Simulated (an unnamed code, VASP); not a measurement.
# The cost of calculations on Pd

The system is a crystal of composition Pd. A relaxation of cell and atoms at the B3LYP level (1 atom, 6×6×6 k mesh) took 44 s in the unnamed code, on one NVIDIA H100 GPU and 2 threads of an AMD EPYC 7R13 (Zen 3).

Starting cell: 1 atom, space group Im-3m, edges of 2.723 Å, angles of 109.5°, 15.55 Å³ per atom. Relaxations of cell and atoms, run with the unnamed code. Settings: no spin polarisation.

| Method | Basis | k mesh | Relaxed volume (Å³/atom) | Gap (eV) | Wall time | Hardware | Notes |
| --- | --- | --- | --- | --- | --- | --- | --- |
| PBE | PAW, 420 eV | 12×12×12 | 15.44 | none | 2.2 s | 2 threads, AMD EPYC 7R43 (Zen 3) | also fields on a grid |
| r²SCAN | PAW, 500 eV | 12×12×12 | 15.03 | none | 5.8 s | 2 threads, AMD EPYC 7R43 (Zen 3) | also fields on a grid |
| HF | PAW, 420 eV | 6×6×6 | 16.02 | none | 77 s | 1 × NVIDIA H100 + 2 threads, AMD EPYC 7R13 (Zen 3) |  |
| B3LYP | PAW, 420 eV | 6×6×6 | 15.78 | none | 44 s | 1 × NVIDIA H100 + 2 threads, AMD EPYC 7R13 (Zen 3) |  |
| PBE0 | PAW, 420 eV | 6×6×6 | 14.89 | none | 98 s | 1 × NVIDIA H100 + 2 threads, AMD EPYC 7R13 (Zen 3) |  |
| PBEsol0 | PAW, 420 eV | 6×6×6 | 14.37 | none | 91 s | 1 × NVIDIA H100 + 2 threads, AMD EPYC 7R13 (Zen 3) |  |

No ratio to PBE is drawn for the higher levels, since the runs differ in hardware or settings.

The cell is the same as at the start above. Single points, computed with VASP 6.6.1. Settings: plane waves to 520 eV with PAW (Pd); no spin polarisation.

| Method | k mesh | Gap (eV) | Pressure (GPa) | Hardware | Notes |
| --- | --- | --- | --- | --- | --- |
| RPBE | 12×12×12 | none | 3.1 | 1 MPI rank, Intel Xeon 6975P-C (Granite Rapids) |  |
| r²SCAN | 12×12×12 | none | −5.1 | 1 MPI rank, Intel Xeon 6975P-C (Granite Rapids) |  |
| HF | 6×6×6 | none | 4.4 | 1 MPI rank, Intel Xeon Platinum 8559C (Emerald Rapids) |  |
| B3LYP | 6×6×6 | none | 2.8 | 1 MPI rank, Intel Xeon Platinum 8488C (Sapphire Rapids) | also fields on a grid |

r²SCAN, HF and B3LYP include a first step with PBE.

Each step of the B3LYP (VASP) run was launched with `mpirun -np 1 vasp_std > vasp.out`.

Each time is the wall time of a single run on a shared host, where other jobs can slow it. Other jobs may have used the GPU too. The unnamed code was a development build of December 2026, and later builds may differ in speed. The 6×6×6 mesh is coarse, and a denser one would cost more. Results belong to these settings; their convergence is not shown here.
